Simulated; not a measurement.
# How long does full CI take for GeSi?

GeSi has 2 atoms, and is taken here as neutral and with spin multiplicity 1. A run at the full CI/6-31G level (42 basis functions) needed 3.9 min, on 1 thread of an Intel Xeon 6975P-C (Granite Rapids).

Neighbour distances: Ge–Si 2.35 Å. Single points, computed with an electronic-structure code. Each one ran with 1 thread of an Intel Xeon 6975P-C (Granite Rapids).

| Method | Basis | Energy (hartree) | Correlation energy (hartree) | Wall time | Notes |
| --- | --- | --- | --- | --- | --- |
| PBE | 6-31G (42 functions) | −2365.54775 | – | 11 s | unrestricted |
| r²SCAN | 6-31G (42 functions) | −2365.95663 | – | 27 s | unrestricted |
| HF | 6-31G (42 functions) | −2363.83920 | – | 3.2 s | unrestricted |
| HSE06 | 6-31G (42 functions) | −2365.62062 | – | 12 s | unrestricted |
| PBE0 | 6-31G (42 functions) | −2365.62540 | – | 7.0 s | unrestricted |
| ωB97M-V | 6-31G (42 functions) | −2365.87377 | – | 20 s | unrestricted |
| B2PLYP | 6-31G (42 functions) | −2365.45326 | – | 5.5 s | 19 frozen orbitals; unrestricted |
| MP2 | 6-31G (42 functions) | −2363.89064 | −0.08108 | 1.5 s | 19 frozen orbitals; also forces |
| RPA@PBE | 6-31G (42 functions) | −2363.98242 | −0.16721 | 18 s | 19 frozen orbitals; unrestricted |
| FIC-NEVPT4(SD)(2,3) | cc-pVDZ (45 functions) | −2381.99245 | – | 6.5 s | frozen core; scalar-relativistic |
| BCCD(T) | aug-cc-pVDZ (63 functions) | −2364.34184 | −0.18534 | 3.4 s | 19 frozen orbitals |
| full CI | 6-31G (42 functions) | −2363.92249 | – | 3.9 min | 19 frozen orbitals |

No ratio to PBE/6-31G is drawn for the higher levels, because of different settings or searches for a lower state. ⟨S²⟩ of the unrestricted determinant reaches 1.61, against 0.00 for a pure spin state.

Another geometry was used too. Neighbour distances: Ge–Si 2.23 Å. Single points, run with an electronic-structure code. Settings: aug-cc-pVDZ (63 functions). Each one ran with 1 thread of an Arm Neoverse V1.

| Method | Energy (hartree) | Correlation energy (hartree) | Wall time | Notes |
| --- | --- | --- | --- | --- |
| PBE | −2365.90424 | – | 40 s | unrestricted |
| CCSDT(Q) | −2364.34013 | −0.18653 | 16 s | 19 frozen orbitals |

No ratio is drawn from the two times, since the runs differ in settings. ⟨S²⟩ of the unrestricted determinant reaches 1.01, against 0.00 for a pure spin state.

The full CI/6-31G run was launched with `dft run in.yaml --threads 1 --pin off --events-out ev --progress --plain --max-ram 2176MiB`.

Each time is the wall time of a single run on a shared host, where other jobs can slow it. The program was a development build of December 2026, and later builds may differ in speed. Unless noted, its times include a search for a lower state from other starts. Results belong to these settings; their convergence is not shown here.
